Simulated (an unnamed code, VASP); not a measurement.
# How long does r²SCAN take for Rb2PdP2?

The system is a crystal of composition Rb2PdP2. A relaxation of cell and atoms at the r²SCAN+rVV10 level (10 atoms, 6×6×2 k mesh) needed 1.9 h in VASP, with 1 MPI rank on an Intel Xeon.

Starting cell: 10 atoms, space group P6_3/mmc, edges of 4.070, 4.070 and 19.839 Å, angles of 90°, 90° and 120°, 28.46 Å³ per atom. Relaxation of cell and atoms, run with VASP 6.6.1. Settings: plane waves to 550 eV with PAW (P, Pd, Rb_sv); a 6×6×2 k mesh; no spin polarisation. r²SCAN+rVV10 took 1.9 h with 1 MPI rank on an Intel Xeon. Result: relaxed volume 28.91 Å³/atom, no gap.

The time of r²SCAN+rVV10 includes a first relaxation with PBE, which took 19 min.

Starting cell: 10 atoms, space group P6_3/mmc, edges of 4.301, 4.301 and 18.112 Å, angles of 90°, 90° and 120°, 29.02 Å³ per atom. Relaxation of cell and atoms, run with the unnamed code. Settings: plane waves to 420 eV with PAW; a 6×6×2 k mesh; no spin polarisation; PBEsol. Result: relaxed volume 28.46 Å³/atom, no gap.

Each step of the r²SCAN+rVV10 run was launched with `mpirun -np 1 vasp_std > vasp.out`.

Times are wall-clock times, each measured once on a host shared with other jobs, which makes it rough. Results belong to these settings; their convergence is not shown here.
